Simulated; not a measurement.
# C12: results and run times by method

The system is a slab of composition C12. A relaxation of the atoms at the r²SCAN level (12 atoms, 12×12×1 k mesh) finished in 11 s, on 8 threads of an Intel Xeon 6975P-C (Granite Rapids). Every run below took under five minutes.

Starting cell: 12 atoms, edges of 2.460, 2.460 and 34.750 Å, angles of 90°, 90° and 120°. Relaxations of the atoms, run with an electronic-structure code. Settings: a 12×12×1 k mesh; no spin polarisation.

| Method | Basis | Gap (eV) | Wall time | Hardware |
| --- | --- | --- | --- | --- |
| LDA | PAW, 420 eV | none | 35 s | 8 threads, AMD EPYC (Zen 3) |
| PBE | PAW, 420 eV | none | 74 s | 8 threads, AMD EPYC (Zen 3) |
| r²SCAN | PAW, 500 eV | none | 11 s | 8 threads, Intel Xeon 6975P-C (Granite Rapids) |

No ratio to PBE is drawn for r²SCAN, since the runs differ in hardware and settings.

The r²SCAN run was launched with `dft run input.yaml --threads 8 --pin off --max-ram 14336MiB --backend cpu --events-out ev --progress --plain --runs-dir out`.

Each time is the wall time of a single run on a host shared with other jobs, which makes it rough. The program was a development build of December 2026, and later builds may differ in speed. The results hold for the settings shown, and need not be converged.
